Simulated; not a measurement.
CH5FOSSi: results and run times by method

CH5FOSSi (SMILES O[SiH](F)CS) has 10 atoms, and is taken here as neutral and with spin multiplicity 1. A run at the CCSD(T)/def2-TZVPP level (247 basis functions) took 1.8 min, on 4 threads of an Arm Neoverse V2.

Neighbour distances include: Si–F 1.60 Å, Si–O 1.63 Å, C–S 1.82 Å, Si–C 1.87 Å. Single points, run with an electronic-structure code. Each one ran with 4 threads of an Arm Neoverse V2.

Method     Basis                       Energy (hartree)  Correlation energy (hartree)  HOMO–LUMO gap (eV)  Dipole (D)  Wall time  Notes
PBE-D4     def2-TZVPP (247 functions)  −903.56398        –                             5.02                1.72        1.9 s      also forces
r²SCAN-D4  def2-TZVPP (247 functions)  −903.95977        –                             5.58                1.74        3.8 s      also forces
B3LYP-D4   def2-TZVPP (247 functions)  −904.16661        –                             6.70                1.77        3.6 s      also forces
PBE0-D4    def2-TZVPP (247 functions)  −903.63222        –                             7.21                –           2.4 s
ωB97X-V    def2-TZVPP (247 functions)  −903.93580        –                             11.65               –           6.0 s
B2PLYP     def2-TZVPP (247 functions)  −903.72868        –                             –                   –           4.2 s      13 frozen orbitals
MP2        def2-QZVPP (461 functions)  −902.86968        −1.04207                      –                   –           15 s       13 frozen orbitals
CCSD(T)    def2-TZVPP (247 functions)  −902.83324        −1.03690                      –                   –           1.8 min    13 frozen orbitals

With matching settings and hardware, r²SCAN-D4/def2-TZVPP took about 2.0 times as long as PBE-D4/def2-TZVPP, and B3LYP-D4/def2-TZVPP about 1.9 times. No ratio to PBE-D4/def2-TZVPP is drawn for the other higher levels, since the runs differ in settings.

The CCSD(T)/def2-TZVPP run was launched with:
    dft run in.yaml --threads 4 --pin off --events-out ev --progress --plain --max-ram 10444MiB

Times are wall-clock times, each measured once on a shared host, where other jobs can slow it. The times of the program are those of a development build of December 2026. Unless noted, its times include a search for a lower state from other starts. The results hold for the settings shown, and need not be converged.
